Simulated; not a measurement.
# CH4BrGaSi at 2 levels of theory: results, times and hardware

CH4BrGaSi (SMILES [CH3][Ga]([SiH])[Br]) has 8 atoms, and is taken here as neutral and with spin multiplicity 1. A run at the r²SCAN-D4/def2-SVP level (116 basis functions) needed 3.3 s, on 2 threads of an AMD EPYC 7R43 (Zen 3). Every run below took under ten seconds.

Neighbour distances include: Ga–Br 2.48 Å, Ga–Si 2.42 Å, Ga–C 2.09 Å, Si–H 1.52 Å. Single points, run with an electronic-structure code. Each run used 2 threads of an AMD EPYC 7R43 (Zen 3).
- r²SCAN-D4 (def2-SVP, 116 functions; no search from other starts): 3.3 s; energy −4828.27937 hartree, HOMO–LUMO gap 2.82 eV
- HF (STO-3G, 54 functions): 1.9 s; energy −4770.87196 hartree

No ratio is drawn from the two times, since the runs differ in settings.

The r²SCAN-D4/def2-SVP run was launched with `dft run input.yaml --threads 2 --pin off --max-ram 4350MiB --events-out events.jsonl --progress --plain --runs-dir runs`.

Each time is the wall time of a single run on a host shared with other jobs, which makes it rough. The program was a development build of December 2026, and later builds may differ in speed. Unless noted, its times include a search for a lower state from other starts. The results hold for the settings shown, and need not be converged.
